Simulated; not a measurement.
# What HF and r²SCAN cost for CH5AlNO

CH5AlNO has 9 atoms, and is taken here as neutral and with spin multiplicity 2. A run at the r²SCAN-D4/def2-SVP level (85 basis functions) finished in 2.1 s, on 2 threads of an Arm Neoverse V2.

Neighbour distances include: Al–O 1.75 Å, Al–N 1.89 Å, Al–C 2.25 Å, C–O 1.38 Å. Single points, computed with an electronic-structure code. Settings: unrestricted. Each run used 2 threads of an Arm Neoverse V2.
- r²SCAN-D4 (def2-SVP, 85 functions; no search from other starts): 2.1 s; energy −413.16614 hartree
- HF (STO-3G, 29 functions): 0.12 s; energy −406.91171 hartree

No ratio is drawn from the two times, since the runs differ in settings.

The r²SCAN-D4/def2-SVP run was launched with `dft run input.yaml --threads 2 --pin off --max-ram 4350MiB --events-out events.jsonl --progress --plain --runs-dir runs`.

Times are wall-clock times, each measured once on a shared host, where other jobs can slow it. The program was a development build of December 2026, and later builds may differ in speed. Unless noted, its times include a search for a lower state from other starts. The results hold for the settings shown, and need not be converged.
